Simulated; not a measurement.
# Timings for LaTiO3: PBE, HSE06 and more

The system is a crystal of composition LaTiO3. A run at the HSE06 level (5 atoms, 6×6×6 k mesh) took 2.1 min, on one NVIDIA H100 GPU and 2 threads of an AMD EPYC 7R13 (Zen 3). Every run below took under five minutes.

Cell: 5 atoms, space group Pm-3m, edges of 3.920 Å, angles of 90°, 12.05 Å³ per atom. Single points with forces and stress, computed with an electronic-structure code. Settings: no spin polarisation.

| Method | Basis | k mesh | Gap (eV) | Pressure (GPa) | Wall time | Hardware | Notes |
| --- | --- | --- | --- | --- | --- | --- | --- |
| PBE | PAW, 420 eV | 10×10×10 | none | 5.0 | 50 s | 2 threads, Arm Neoverse N1 | also analysis of states |
| r²SCAN | PAW, 500 eV | 7×7×7 | none | 2.0 | 13 s | 2 threads, Arm Neoverse N1 | also bands on a path and fields on a grid |
| HSE06 | PAW, 420 eV | 6×6×6 | none | −0.6 | 2.1 min | 1 × NVIDIA H100 + 2 threads, AMD EPYC 7R13 (Zen 3) | also bands on a path |
| PBE0 | PAW, 420 eV | 6×6×6 | none | −0.6 | 68 s | 1 × NVIDIA H100 + 2 threads, AMD EPYC 7R13 (Zen 3) | also fields on a grid |

No ratio to PBE is drawn for r²SCAN, HSE06 or PBE0, since the runs differ in hardware or settings.

The starting cell is the same as above. Relaxations of cell and atoms, computed with an electronic-structure code. Settings: an 8×8×8 k mesh; no spin polarisation. Each one ran with 2 threads of an Arm Neoverse V2.

| Method | Basis | Relaxed volume (Å³/atom) | Gap (eV) | Wall time |
| --- | --- | --- | --- | --- |
| PBE | PAW (an earlier set), 420 eV | 12.37 | none | 12 s |
| r²SCAN | PAW (an earlier set), 500 eV | 12.18 | none | 16 s |

No ratio is drawn from the two times, since the runs differ in settings.

The r²SCAN (relaxation) run was launched with `dft run input.yaml --threads 2 --pin off --max-ram 5632MiB --backend cpu --events-out ev --progress --plain --runs-dir out`.

Times are wall-clock times, each measured once on a shared host, where other jobs can slow it. Other jobs may have used the GPU too. The times of the program are those of a development build of December 2026. Some runs may not have reached the lowest state. Results belong to these settings; their convergence is not shown here.
